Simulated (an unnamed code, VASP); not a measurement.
# K4Mg3ZnF12: results and run times by method

The system is a periodic cell of composition K4Mg3ZnF12. A run at the HSE06 level (40 atoms, 1×1×1 k mesh) finished in 13 min in VASP, with 1 MPI rank on an Intel Xeon Platinum 8375C (Ice Lake).

Cell: 40 atoms, space group P4/mmm, edges of 8.015 Å, angles of 90°, 12.87 Å³ per atom. Single points with forces and stress, computed with VASP 6.6.1. Settings: no spin polarisation.
- PBEsol (plane waves to 600 eV with PAW (F, K_sv, Mg, Zn); 1×1×1 shifted mesh; symmetry off; also fields on a grid): 24 min with 1 MPI rank on an AMD EPYC 7R13 (Zen 3); gap 6.20 eV, pressure −0.3 GPa, largest force 0.077 eV/Å
- HSE06 (plane waves to 520 eV with PAW (F, K_sv, Mg, Zn); 1×1×1 mesh; PRECFOCK = Fast): 13 min with 1 MPI rank on an Intel Xeon Platinum 8375C (Ice Lake); gap 8.01 eV, pressure 0.8 GPa, largest force 0.158 eV/Å

No cost ratio is given, since the runs differ in hardware and settings. The time of HSE06 includes a first step with PBE, which took 3.1 min.

The cell is the same as above. Single point with forces, populations and analysis of states, computed with the unnamed code. Settings: plane waves to 420 eV with PAW; a 1×1×1 k mesh; no spin polarisation. HSE06 result: gap 8.11 eV, largest force 0.089 eV/Å.

Each step of the HSE06 (VASP) run was launched with `mpirun -np 1 vasp_gam > vasp.out`.

Times are wall-clock times, each measured once on a shared host, where other jobs can slow it. Gaps are read on the k mesh, which can miss the band edges. The 1×1×1 mesh is coarse, and a denser one would cost more. The results hold for the settings shown, and need not be converged.
